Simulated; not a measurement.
# How long does PBE0 take for C3H10GeSi?

C3H10GeSi (SMILES [SiH3][C]1([GeH3])CC1) has 15 atoms, and is taken here as neutral and with spin multiplicity 3, which need not be its ground state. A run at the PBE0/def2-SVPD level (202 basis functions) finished in 68 s, on 2 threads of an AMD EPYC 7R43 (Zen 3). Every run below took under five minutes.

Neighbour distances include: Ge–C 1.96 Å, Si–C 1.88 Å, C–C 1.50 to 1.53 Å, Ge–H 1.55 to 1.56 Å. Single point, run with an electronic-structure code. Settings: def2-SVPD (202 functions); unrestricted. PBE0 took 68 s on 2 threads of an AMD EPYC 7R43 (Zen 3). Result: energy −2485.56606 hartree.

Another geometry was used too. Neighbour distances include: Ge–C 1.96 Å, Si–C 1.89 Å, C–C 1.49 to 1.51 Å, Ge–H 1.50 Å. Single point, computed with an electronic-structure code. Settings: def2-SVP (142 functions); unrestricted; no search from other starts. r²SCAN-D4 took 14 s on 2 threads of an AMD EPYC 7R43 (Zen 3). Result: energy −2485.97828 hartree.

The PBE0/def2-SVPD run was launched with `dft run input.yaml --threads 2 --pin off --max-ram 5220MiB --events-out events.jsonl --progress --plain --runs-dir runs`.

Times are wall-clock times, each measured once on a shared host, where other jobs can slow it. The program was a development build of December 2026, and later builds may differ in speed. Unless noted, its times include a search for a lower state from other starts. The results hold for the settings shown, and need not be converged.
